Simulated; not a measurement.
# How long does CCSD(T) take for CH6AuN?

CH6AuN has 9 atoms, and is taken here with a charge of +1 and with spin multiplicity 2. A run at the CCSD(T)/def2-TZVPP level (202 basis functions) finished in 9.5 s, on one NVIDIA H100 GPU and 2 threads of an AMD EPYC 7R13 (Zen 3). Every run below took under a minute.

Neighbour distances: Au–N 2.17 Å, Au–C 2.02 Å, N–H 1.01 Å, C–H 1.09 Å. Single points, computed with an electronic-structure code. Settings: unrestricted; core potential.

| Method | Basis | Energy (hartree) | Correlation energy (hartree) | Wall time | Hardware | Notes |
| --- | --- | --- | --- | --- | --- | --- |
| PBE-D4 | def2-TZVPP (202 functions) | −231.88783 | – | 6.0 s | 2 threads, AMD EPYC 7R13 (Zen 3) |  |
| r²SCAN-D4 | def2-TZVPP (202 functions) | −231.97367 | – | 9.5 s | 2 threads, AMD EPYC 7R13 (Zen 3) |  |
| B3LYP-D4 | def2-TZVPP (202 functions) | −232.03387 | – | 5.0 s | 2 threads, AMD EPYC 7R13 (Zen 3) |  |
| PBE0-D4 | def2-TZVPP (202 functions) | −231.85365 | – | 4.6 s | 2 threads, AMD EPYC 7R13 (Zen 3) |  |
| ωB97M-V | def2-TZVPP (202 functions) | −231.82496 | – | 15 s | 2 threads, AMD EPYC 7R13 (Zen 3) |  |
| B2PLYP | def2-TZVPP (202 functions) | −231.74436 | – | 7.0 s | 2 threads, AMD EPYC 7R13 (Zen 3) | 2 frozen orbitals |
| MP2 | def2-QZVPP (382 functions) | −231.51213 | −1.11193 | 8.5 s | 1 × NVIDIA H100 + 2 threads, AMD EPYC 7R13 (Zen 3) | 2 frozen orbitals |
| CCSD(T) | def2-TZVPP (202 functions) | −231.42834 | −1.03365 | 9.5 s | 1 × NVIDIA H100 + 2 threads, AMD EPYC 7R13 (Zen 3) | 2 frozen orbitals |

No ratio to PBE-D4/def2-TZVPP is drawn for the higher levels, because of different hardware or settings or searches for a lower state.

The CCSD(T)/def2-TZVPP run was launched with `dft run in.yaml --threads 2 --pin off --events-out ev --progress --plain --max-ram 22528MiB --backend cuda --devices 0, --max-vram 18GiB`.

Times are wall-clock times, each measured once on a shared host, where other jobs can slow it. Other jobs may have used the GPU too. The times of the program are those of a development build of December 2026. Unless noted, its times include a search for a lower state from other starts. The results hold for the settings shown, and need not be converged.
